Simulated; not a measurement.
# AgCu4 at 9 levels of theory: results, times and hardware

AgCu4 has 5 atoms, and is taken here with a charge of +1 and with spin multiplicity 1. A run at the CCSD(T)/def2-SVP level (155 basis functions) needed 34 s, on 4 threads of an Intel Xeon Platinum 8375C (Ice Lake), building on an earlier run. Every run below took under a minute.

Neighbour distances: Ag–Cu 2.51 to 2.55 Å, Cu–Cu 2.31 to 2.52 Å. Single points, run with an electronic-structure code. Settings: no search from other starts. Hardware for each run: 4 threads of an Intel Xeon Platinum 8375C (Ice Lake).

| Method | Basis | Energy (hartree) | Correlation energy (hartree) | HOMO–LUMO gap (eV) | Wall time | Notes |
| --- | --- | --- | --- | --- | --- | --- |
| PBE-D4 | def2-TZVP (220 functions) | −6708.01158 | – | 1.15 | 6.0 s | core potential; started from an earlier run; also forces |
| revPBE-D4 | def2-TZVP (220 functions) | −6708.63506 | – | 1.16 | 3.0 s | core potential; started from an earlier run |
| r²SCAN-D4 | def2-TZVP (220 functions) | −6708.94531 | – | 1.33 | 8.0 s | core potential; started from an earlier run |
| HF | STO-3G (99 functions) | −11627.89406 | – | 5.55 | 8.5 s |  |
| B3LYP-D4 | def2-TZVP (220 functions) | −6709.20437 | – | 2.21 | 6.5 s | core potential; started from an earlier run |
| PBE0-D4 | def2-TZVP (220 functions) | −6707.96126 | – | 2.54 | 7.0 s | core potential; started from an earlier run |
| ωB97X-V | def2-TZVP (220 functions) | −6708.24225 | – | 6.03 | 16 s | core potential; started from an earlier run |
| MP2 | def2-TZVP (220 functions) | −6703.89575 | −2.21234 | – | 7.0 s | 36 frozen orbitals; core potential; started from an earlier run |
| CCSD(T) | def2-SVP (155 functions) | −6702.25964 | −1.52172 | – | 34 s | 36 frozen orbitals; core potential; started from an earlier run |

No ratio to PBE-D4/def2-TZVP is drawn for the higher levels, since the runs differ in settings.

The CCSD(T)/def2-SVP run was launched with `dft run in.yaml --threads 4 --pin off --events-out ev --progress --plain --max-ram 4787MiB`.

Times are wall-clock times, each measured once on a shared host, where other jobs can slow it. The program was a development build of December 2026, and later builds may differ in speed. Results belong to these settings; their convergence is not shown here.
